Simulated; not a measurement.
C2H7FO2Si2 at 2 levels of theory: results, times and hardware

C2H7FO2Si2 (SMILES O[SiH]1CC[SiH](F)O1) has 14 atoms, and is taken here as neutral and with spin multiplicity 3, which need not be its ground state. A run at the PBE0/def2-SVPD level (213 basis functions) finished in 27 s, on 4 threads of an Arm Neoverse V2. Every run below took under a minute.

Neighbour distances include: Si–F 1.63 Å, Si–O 1.66 to 1.69 Å, Si–C 1.89 to 1.90 Å, C–C 1.56 Å. Single point, computed with an electronic-structure code. Settings: def2-SVPD (213 functions); unrestricted. PBE0 took 27 s on 4 threads of an Arm Neoverse V2. Result: energy −908.65255 hartree.

Another geometry was used too. Neighbour distances include: Si–F 1.61 Å, Si–O 1.62 to 1.65 Å, Si–C 1.90 to 1.91 Å, C–C 1.54 Å. Single point, computed with an electronic-structure code. Settings: def2-SVP (141 functions); unrestricted; no search from other starts. r²SCAN-D4 took 5.1 s on 4 threads of an Arm Neoverse V2. Result: energy −908.99491 hartree.

The PBE0/def2-SVPD run was launched with:
    dft run input.yaml --threads 4 --pin off --max-ram 7830MiB --events-out events.jsonl --progress --plain --runs-dir runs

Times are wall-clock times, each measured once on a host shared with other jobs, which makes it rough. The program was a development build of December 2026, and later builds may differ in speed. Unless noted, its times include a search for a lower state from other starts. Results belong to these settings; their convergence is not shown here.
